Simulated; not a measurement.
# How long does PBE0 take for SiH4SOF2?

SiH4SOF2 has 9 atoms, and is taken here as neutral and with spin multiplicity 1. A geometry optimisation at the PBE0-D4/def2-SVP level (98 basis functions) took 1.8 min, on 2 threads of an Intel Xeon Platinum 8259CL (Cascade Lake). Every run below took under five minutes.

Neighbour distances at the start include: Si–F 1.60 to 1.62 Å, Si–O 1.63 Å, S–H 1.35 to 1.38 Å, Si–H 1.46 Å. No bond of normal length joins SiH2OF2 and H2S, which come within 1.87 Å. Geometry optimisation, run with an electronic-structure code. Settings: def2-SVP (98 functions). PBE0-D4 took 1.8 min on 2 threads of an Intel Xeon Platinum 8259CL (Cascade Lake). Result: energy −964.20322 hartree, dipole 1.98 D.

Neighbour distances at the start include: Si–F 1.56 to 1.57 Å, Si–O 1.69 Å, S–H 1.34 to 1.35 Å, Si–H 1.44 Å. No bond of normal length joins SiH2OF2 and H2S, which come within 2.28 Å. Geometry optimisation, run with an electronic-structure code. Settings: def2-mTZVP (118 functions). HF took 71 s on 2 threads of an AMD EPYC 7B13 (Zen 3). Result: energy −962.84290 hartree, dipole 1.09 D.

The PBE0-D4/def2-SVP run was launched with `dft run input.yaml --threads 2 --pin off --max-ram 3072MiB --backend cpu --events-out ev --progress --plain --runs-dir out`.

Each time is the wall time of a single run on a shared host, where other jobs can slow it. The program was a development build of December 2026, and later builds may differ in speed. Unless noted, its times include a search for a lower state from other starts. The results hold for the settings shown, and need not be converged.
